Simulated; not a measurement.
# How long does r²SCAN take for AcBr3?

The system is a crystal of composition AcBr3. A run at the r²SCAN level (8 atoms, 4×4×6 k mesh) took 17 s, on 4 threads of an Arm Neoverse V2.

Cell: 8 atoms, space group P6_3/m, edges of 8.256, 8.256 and 4.708 Å, angles of 90°, 90° and 120°, 34.74 Å³ per atom. Single points with forces, stress and populations, computed with an electronic-structure code. Settings: plane waves to 600 eV with PAW; a 4×4×6 k mesh; no spin polarisation. Each run used 4 threads of an Arm Neoverse V2.

| Method | Gap (eV) | Pressure (GPa) | Largest force (eV/Å) | Wall time | Notes |
| --- | --- | --- | --- | --- | --- |
| LDA | 3.91 | −3.4 | 0.226 | 9.7 s |  |
| PBEsol | 3.99 | −2.1 | 0.153 | 11 s |  |
| r²SCAN | 4.60 | −0.3 | 0.006 | 17 s | also fields on a grid |

No ratio to LDA is drawn for r²SCAN, since the runs differ in settings. From LDA to r²SCAN the gap goes from 3.91 to 4.60 eV.

Starting cell: 8 atoms, space group P6_3/m, edges of 8.197, 8.197 and 4.756 Å, angles of 90°, 90° and 120°, 34.59 Å³ per atom. Relaxation at fixed volume, computed with an electronic-structure code. Settings: plane waves to 600 eV with PAW; a 4×4×6 k mesh; no spin polarisation. r²SCAN-D3(BJ)-ATM took 24 s on 8 threads of an Arm Neoverse V2. Result: gap 4.62 eV.

The r²SCAN run was launched with `dft run input.yaml --threads 4 --pin off --max-ram 6144MiB --backend cpu --events-out ev --progress --plain --runs-dir out`.

Each time is the wall time of a single run on a shared host, where other jobs can slow it. The times of the program are those of a development build of December 2026. Gaps are read on the k mesh, which can miss the band edges. Results belong to these settings; their convergence is not shown here.
